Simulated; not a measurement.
The cost of calculations on Sc5Ir5

The system is a slab of composition Sc5Ir5. A run at the r²SCAN level (10 atoms, 11×8×1 k mesh) took 59 s, on 4 threads of an Arm Neoverse V2. Every run below took under a minute.

Cell: 10 atoms, edges of 3.229, 4.566 and 24.132 Å, angles of 90°. Single points with forces and stress, run with an electronic-structure code. Settings: an 11×8×1 k mesh; no spin polarisation. Each one ran with 4 threads of an Arm Neoverse V2.

Method  Basis        Gap (eV)  Largest force (eV/Å)  Wall time  Notes
PBE     PAW, 420 eV  none      0.962                 21 s
r²SCAN  PAW, 500 eV  none      1.211                 59 s       also fields on a grid

No ratio is drawn from the two times, since the runs differ in settings. The forces show that the atoms are well away from equilibrium.

The r²SCAN run was launched with:
    dft run input.yaml --threads 4 --pin off --max-ram 10240MiB --backend cpu --events-out ev --progress --plain --runs-dir out

Each time is the wall time of a single run on a host shared with other jobs, which makes it rough. The program was a development build of December 2026, and later builds may differ in speed. The results hold for the settings shown, and need not be converged.
